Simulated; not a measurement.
# The cost of calculations on SnSi3H9O3F

SnSi3H9O3F (SMILES [F][Sn]([O][SiH3])([O][SiH3])[O][SiH3]) has 17 atoms, and is taken here as neutral and with spin multiplicity 1. A run at the CCSD(T)/def2-TZVPP level (426 basis functions) finished in 51 s, on one NVIDIA H100 GPU and 4 threads of an AMD EPYC 7R13 (Zen 3).

Neighbour distances: Sn–F 1.90 Å, Sn–O 1.91 to 1.92 Å, Si–O 1.65 Å, Si–H 1.48 to 1.49 Å. Single points, computed with an electronic-structure code. Settings: core potential. Each one ran with one NVIDIA H100 GPU and 4 threads of an AMD EPYC 7R13 (Zen 3).

| Method | Basis | Energy (hartree) | Correlation energy (hartree) | HOMO–LUMO gap (eV) | Dipole (D) | Wall time | Notes |
| --- | --- | --- | --- | --- | --- | --- | --- |
| LDA | def2-TZVPP (426 functions) | −1407.94701 | – | 3.90 | – | 6.5 s |  |
| revPBE-D4 | def2-TZVPP (426 functions) | −1413.85367 | – | 4.28 | – | 6.0 s |  |
| B97M-V | def2-TZVPP (426 functions) | −1413.76082 | – | 4.77 | – | 7.5 s |  |
| r²SCAN-D4 | def2-TZVPP (426 functions) | −1413.93760 | – | 4.80 | 1.18 | 6.0 s | also forces |
| BHLYP-D4 | def2-TZVPP (426 functions) | −1413.89922 | – | 9.08 | – | 8.0 s |  |
| HSE06-D4 | def2-TZVPP (426 functions) | −1413.34697 | – | 5.87 | – | 5.5 s |  |
| PBE0-D4 | def2-TZVPP (426 functions) | −1413.38379 | – | 6.65 | – | 6.5 s |  |
| B2PLYP | def2-TZVPP (426 functions) | −1413.32064 | – | – | – | 6.5 s | 23 frozen orbitals |
| MP2 | def2-QZVPP (790 functions) | −1411.84737 | −1.96906 | – | – | 11 s | 23 frozen orbitals |
| RPA@PBE | def2-TZVPP (426 functions) | −1412.31546 | −2.62532 | – | – | 9.5 s | 23 frozen orbitals |
| CCSD(T) | def2-TZVPP (426 functions) | −1411.57880 | −1.75001 | – | – | 51 s | 23 frozen orbitals |

No ratio to LDA/def2-TZVPP is drawn for the higher levels, because of different settings or a GPU on a shared host.

The CCSD(T)/def2-TZVPP run was launched with `dft run in.yaml --threads 4 --pin off --events-out ev --progress --plain --max-ram 66560MiB --backend cuda --devices 0, --max-vram 37GiB`.

Each time is the wall time of a single run on a host shared with other jobs, which makes it rough. Other jobs may have used the GPU too. The program was a development build of December 2026, and later builds may differ in speed. Unless noted, its times include a search for a lower state from other starts. Results belong to these settings; their convergence is not shown here.
